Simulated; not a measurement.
# Timings for C7H14O: wPBEh and B3LYP

C7H14O (SMILES CCCCC(=O)CC) has 22 atoms, and is taken here as neutral and with spin multiplicity 3, which need not be its ground state. A run at the B3LYP-D4/def2-TZVP level (332 basis functions) finished in 16 s, on 4 threads of an Arm Neoverse V1. Every run below took under a minute.

Neighbour distances: C–O 1.21 Å, C–C 1.52 to 1.53 Å, C–H 1.09 to 1.10 Å. Single point with forces, run with an electronic-structure code. Settings: def2-TZVP (332 functions); unrestricted. B3LYP-D4 took 16 s on 4 threads of an Arm Neoverse V1. Result: energy −350.43306 hartree, dipole 1.54 D.

Another geometry was used too. Neighbour distances: C–O 1.21 Å, C–C 1.51 to 1.53 Å, C–H 1.09 to 1.10 Å. Single point, computed with an electronic-structure code. Settings: 6-31G* (140 functions); unrestricted. wPBEh took 8.0 s on 2 threads of an AMD EPYC 7R13 (Zen 3). Result: energy −349.87826 hartree.

The B3LYP-D4/def2-TZVP run was launched with `dft run input.yaml --threads 4 --pin off --max-ram 11264MiB --backend cpu --events-out ev --progress --plain --runs-dir out`.

Times are wall-clock times, each measured once on a shared host, where other jobs can slow it. The times of the program are those of a development build of December 2026. Unless noted, its times include a search for a lower state from other starts. Results belong to these settings; their convergence is not shown here.
